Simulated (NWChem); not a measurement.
# C2H4GaNO: results and run times by method

C2H4GaNO (SMILES [CH3][GaH][N]=C=O) has 9 atoms, and is taken here as neutral and with spin multiplicity 1. A run at the B3LYP/6-31G* level (103 basis functions) needed 56 s in NWChem, on 1 thread of an Intel Xeon Platinum 8259CL (Cascade Lake). Every run below took under a minute.

Neighbour distances include: Ga–N 1.84 Å, Ga–C 1.95 Å, C–O 1.17 Å, C–N 1.19 Å. Single points with forces, run with NWChem 7.3.0. Hardware for each run: 1 thread of an Intel Xeon Platinum 8259CL (Cascade Lake).

| Method | Basis | Energy (hartree) | HOMO–LUMO gap (eV) | Dipole (D) | Wall time | Notes |
| --- | --- | --- | --- | --- | --- | --- |
| HF | 3-21G (66 functions) | −2120.13130 | 12.07 | 3.73 | 11 s |  |
| B3LYP | 6-31G* (103 functions) | −2133.25528 | 5.73 | 3.47 | 56 s | Cartesian functions |

No cost ratio is given, since the runs differ in settings.

The B3LYP/6-31G* run was launched with `nwchem test.nw > test.out`.

Times are wall-clock times, each measured once on a host shared with other jobs, which makes it rough. The results hold for the settings shown, and need not be converged.
